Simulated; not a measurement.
# What PBE and PBE0 cost for BiBr3

BiBr3 has 4 atoms, and is taken here with a charge of −1 and with spin multiplicity 2. A run at the PBE0-D4/def2-TZVPD level (227 basis functions) finished in 11 s, on 4 threads of an Arm Neoverse V2, building on an earlier run. Every run below took under a minute.

Neighbour distances: Bi–Br 2.63 Å. Single points, computed with an electronic-structure code. Settings: def2-TZVPD (227 functions); unrestricted; no search from other starts; core potential; started from an earlier run. Hardware for each run: 4 threads of an Arm Neoverse V2.
- PBE-D4: 5.5 s; energy −7936.19096 hartree
- r²SCAN-D4: 13 s; energy −7937.37093 hartree
- PBE0-D4: 11 s; energy −7936.42596 hartree

No ratio to PBE-D4 is drawn for r²SCAN-D4 or PBE0-D4, because of a start from an earlier run. The highest filled level lies above zero in at least one run, where the extra charge is then held only by the finite basis.

The PBE0-D4 run was launched with `dft run in.yaml --threads 4 --pin off --events-out ev --progress --plain --max-ram 3916MiB`.

Each time is the wall time of a single run on a host shared with other jobs, which makes it rough. The times of the program are those of a development build of December 2026. The results hold for the settings shown, and need not be converged.
